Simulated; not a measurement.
What r²SCAN and CCSD(T) cost for AlPH3F3

AlPH3F3 (SMILES F[PH2+][AlH-]([F])[F]) has 8 atoms, and is taken here as neutral and with spin multiplicity 1. A run at the CCSD(T)/def2-SVP level (93 basis functions) took 4.2 s, on 2 threads of an Arm Neoverse V2. Every run below took under ten seconds.

Neighbour distances include: Al–P 2.49 Å, P–F 1.60 Å, Al–F 1.67 to 1.70 Å, P–H 1.42 Å. Single points, run with an electronic-structure code. Hardware for each run: 2 threads of an Arm Neoverse V2.

Method   Basis                       Energy (hartree)  Correlation energy (hartree)  Wall time  Notes
MP2      def2-TZVPP (219 functions)  −884.05024        −0.99547                      3.3 s      13 frozen orbitals
CCSD(T)  def2-SVP (93 functions)     −883.24582        −0.79333                      4.2 s      13 frozen orbitals

No cost ratio is given, since the runs differ in settings.

Another geometry was used too. Neighbour distances include: Al–P 2.54 Å, P–F 1.61 Å, Al–F 1.65 to 1.66 Å, P–H 1.39 to 1.40 Å. Single point, run with an electronic-structure code. Settings: def2-SVP (93 functions); no search from other starts. r²SCAN-D4 took 1.4 s on 2 threads of an Arm Neoverse V2. Result: energy −884.65763 hartree, HOMO–LUMO gap 5.14 eV.

The CCSD(T)/def2-SVP run was launched with:
    dft run input.yaml --threads 2 --pin off --max-ram 5220MiB --events-out events.jsonl --progress --plain --runs-dir runs

Each time is the wall time of a single run on a host shared with other jobs, which makes it rough. The program was a development build of December 2026, and later builds may differ in speed. Unless noted, its times include a search for a lower state from other starts. The results hold for the settings shown, and need not be converged.
